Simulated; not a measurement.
# Timings for MoO2F2: PBE, CCSD(T) and more

MoO2F2 has 5 atoms, and is taken here as neutral and with spin multiplicity 1. A run at the CCSD(T)/def2-TZVPP level (180 basis functions) needed 29 s, on 4 threads of an Arm Neoverse V1, building on an earlier run. Every run below took under a minute.

Neighbour distances: Mo–F 1.85 Å, Mo–O 1.69 Å. Single points, computed with an electronic-structure code. Settings: no search from other starts. Hardware for each run: 4 threads of an Arm Neoverse V1.

| Method | Basis | Energy (hartree) | Correlation energy (hartree) | HOMO–LUMO gap (eV) | Wall time | Notes |
| --- | --- | --- | --- | --- | --- | --- |
| LDA | def2-TZVP (164 functions) | −416.29153 | – | 4.17 | 0.70 s | core potential; started from an earlier run |
| PBE-D4 | def2-TZVP (164 functions) | −418.42674 | – | 4.21 | 1.1 s | core potential; started from an earlier run |
| B97M-V | def2-TZVP (164 functions) | −418.59284 | – | 4.67 | 4.4 s | core potential; started from an earlier run |
| r²SCAN-D4 | def2-TZVP (164 functions) | −418.60432 | – | 4.58 | 2.2 s | core potential; started from an earlier run |
| HF | STO-3G (47 functions) | −4279.87680 | – | 14.11 | 0.25 s |  |
| LC-ωPBE | def2-TZVP (164 functions) | −418.48600 | – | 11.63 | 1.4 s | core potential; started from an earlier run |
| PBE0-D4 | def2-TZVP (164 functions) | −418.32834 | – | 6.56 | 1.4 s | core potential; started from an earlier run |
| r²SCANh-D4 | def2-TZVP (164 functions) | −418.54363 | – | 5.47 | 2.6 s | core potential; started from an earlier run |
| MP2 | def2-TZVP (164 functions) | −417.91460 | −1.53910 | – | 1.3 s | 4 frozen orbitals; core potential; started from an earlier run |
| RPA@PBE | def2-TZVP (164 functions) | −418.39124 | −2.11509 | – | 2.7 s | 4 frozen orbitals; core potential; started from an earlier run |
| CCSD(T) | def2-TZVPP (180 functions) | −417.98176 | −1.59136 | – | 29 s | 4 frozen orbitals; core potential; started from an earlier run |

No ratio to PBE-D4/def2-TZVP is drawn for the higher levels, because of different settings or a start from an earlier run.

The CCSD(T)/def2-TZVPP run was launched with `dft run in.yaml --threads 4 --pin off --events-out ev --progress --plain --max-ram 3916MiB`.

Each time is the wall time of a single run on a host shared with other jobs, which makes it rough. The program was a development build of December 2026, and later builds may differ in speed. Results belong to these settings; their convergence is not shown here.
